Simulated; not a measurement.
# How long does PBE0 take for C33H23F3O7S3?

C33H23F3O7S3 (SMILES COc1ccc(-c2sc(-c3sc(-c4sc(-c5ccc(C(F)=C(F)F)cc5)c5c4OCCO5)c4c3OCCO4)c3c2OCCO3)cc1) has 69 atoms, and is taken here as neutral and with spin multiplicity 3, which need not be its ground state. A run at the PBE0-D4/def2-SVP level (771 basis functions) finished in 28 s, on one NVIDIA H100 GPU and 4 threads of an AMD EPYC 7R13 (Zen 3). Every run below took under a minute.

Neighbour distances include: C–S 1.75 Å, C–F 1.31 to 1.35 Å, C–O 1.36 to 1.43 Å, C–C 1.35 to 1.52 Å. Single points, computed with an electronic-structure code. Settings: def2-SVP (771 functions); unrestricted; no search from other starts; density fitting. Each run used one NVIDIA H100 GPU and 4 threads of an AMD EPYC 7R13 (Zen 3).
- PBE-D4 (started from an earlier run): 11 s; energy −3287.19459 hartree
- PBE0-D4: 28 s; energy −3287.34436 hartree

No cost ratio is given, since the runs differ in settings.

The PBE0-D4 run was launched with `dft run in.yaml --threads 4 --pin off --events-out ev --progress --plain --max-ram 41984MiB --backend cuda --devices 0, --max-vram 37GiB`.

Each time is the wall time of a single run on a host shared with other jobs, which makes it rough. Other jobs may have used the GPU too. The program was a development build of December 2026, and later builds may differ in speed. The results hold for the settings shown, and need not be converged.
